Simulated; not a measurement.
# Timings for C3H5NSi: LDA, CCSD(T) and more

C3H5NSi (SMILES C1=C[SiH2]C=N1) has 10 atoms, and is taken here as neutral and with spin multiplicity 1. A run at the CCSD(T)/def2-TZVPP level (236 basis functions) took 9.8 min, on 2 threads of an Arm Neoverse V1. Every run below took under ten minutes.

Neighbour distances include: Si–C 1.85 to 1.89 Å, C–N 1.28 to 1.43 Å, C–C 1.34 Å, Si–H 1.49 Å. Single points, run with an electronic-structure code. Each run used 2 threads of an Arm Neoverse V1.

| Method | Basis | Energy (hartree) | Correlation energy (hartree) | HOMO–LUMO gap (eV) | Dipole (D) | Wall time | Notes |
| --- | --- | --- | --- | --- | --- | --- | --- |
| LDA | def2-TZVPP (236 functions) | −458.90184 | – | 2.75 | – | 2.0 s |  |
| BLYP-D4 | def2-TZVPP (236 functions) | −461.54458 | – | 2.91 | – | 3.5 s |  |
| B97M-V | def2-TZVPP (236 functions) | −461.51336 | – | 3.48 | – | 16 s |  |
| r²SCAN-D4 | def2-TZVPP (236 functions) | −461.46583 | – | 3.26 | 1.45 | 7.5 s | also forces |
| HSE06-D4 | def2-TZVPP (236 functions) | −461.25380 | – | 4.47 | – | 5.5 s |  |
| PBE0-D4 | def2-TZVPP (236 functions) | −461.27028 | – | 5.25 | – | 4.6 s |  |
| r²SCANh-D4 | def2-TZVPP (236 functions) | −461.45480 | – | 4.15 | – | 8.5 s |  |
| PBE-QIDH | def2-TZVPP (236 functions) | −461.14734 | – | – | – | 11 s | 9 frozen orbitals |
| MP2 | def2-QZVPP (448 functions) | −460.77404 | −0.83636 | – | – | 57 s | 9 frozen orbitals |
| RPA@PBE | def2-TZVPP (236 functions) | −461.15810 | −1.29540 | – | – | 11 s | 9 frozen orbitals |
| CCSD(T) | def2-TZVPP (236 functions) | −460.78157 | −0.86029 | – | – | 9.8 min | 9 frozen orbitals |

On like hardware and at like settings, PBE-QIDH/def2-TZVPP took about 5.6 times as long as LDA/def2-TZVPP, RPA@PBE/def2-TZVPP about 5.6 times and CCSD(T)/def2-TZVPP about 300 times. No ratio to LDA/def2-TZVPP is drawn for r²SCAN-D4/def2-TZVPP or MP2/def2-QZVPP, since the runs differ in settings.

The CCSD(T)/def2-TZVPP run was launched with `dft run in.yaml --threads 2 --pin off --events-out ev --progress --plain --max-ram 4352MiB`.

Times are wall-clock times, each measured once on a shared host, where other jobs can slow it. The program was a development build of December 2026, and later builds may differ in speed. Unless noted, its times include a search for a lower state from other starts. The results hold for the settings shown, and need not be converged.
